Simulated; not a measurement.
# The cost of calculations on Ge2Si7PH15

Ge2Si7PH15 has 25 atoms, and is taken here as neutral and with spin multiplicity 1. A run at the CCSD(T)/def2-TZVPP level finished in 11 min, on one NVIDIA H100 GPU and 4 threads of an AMD EPYC 7R13 (Zen 3).

Neighbour distances include: Ge–Ge 2.46 Å, Ge–P 2.33 Å, Ge–Si 2.39 Å, Si–Si 2.35 Å. Single points, computed with an electronic-structure code. Settings: def2-TZVPP. Each one ran with one NVIDIA H100 GPU and 4 threads of an AMD EPYC 7R13 (Zen 3).

| Method | Energy (hartree) | Dipole (D) | Wall time | Notes |
| --- | --- | --- | --- | --- |
| LDA | −6515.25699 | 0.63 | 5.3 s | also forces |
| PBE-D4 | −6529.21599 | 0.60 | 6.4 s | also forces |
| B97M-V | −6529.64745 | 0.64 | 9.3 s | also forces |
| r²SCAN-D4 | −6530.80689 | 0.63 | 8.3 s | also forces |
| B3LYP-D4 | −6531.33258 | 0.58 | 6.0 s | also forces |
| PBE0-D4 | −6529.56073 | 0.65 | 8.9 s | also forces |
| ωB97M-V | −6530.57672 | 0.58 | 11 s | also forces |
| B2PLYP | −6529.27824 | – | 6.1 s |  |
| MP2 | −6524.41560 | – | 7.1 s |  |
| CCSD(T) | −6524.62533 | – | 11 min |  |

No ratio to PBE-D4 is drawn for the higher levels, because of different settings or a GPU on a shared host.

Each time is the wall time of a single run on a host shared with other jobs, which makes it rough. Other jobs may have used the GPU too. The times of the program are those of a development build of December 2026. Unless noted, its times include a search for a lower state from other starts. The results hold for the settings shown, and need not be converged.
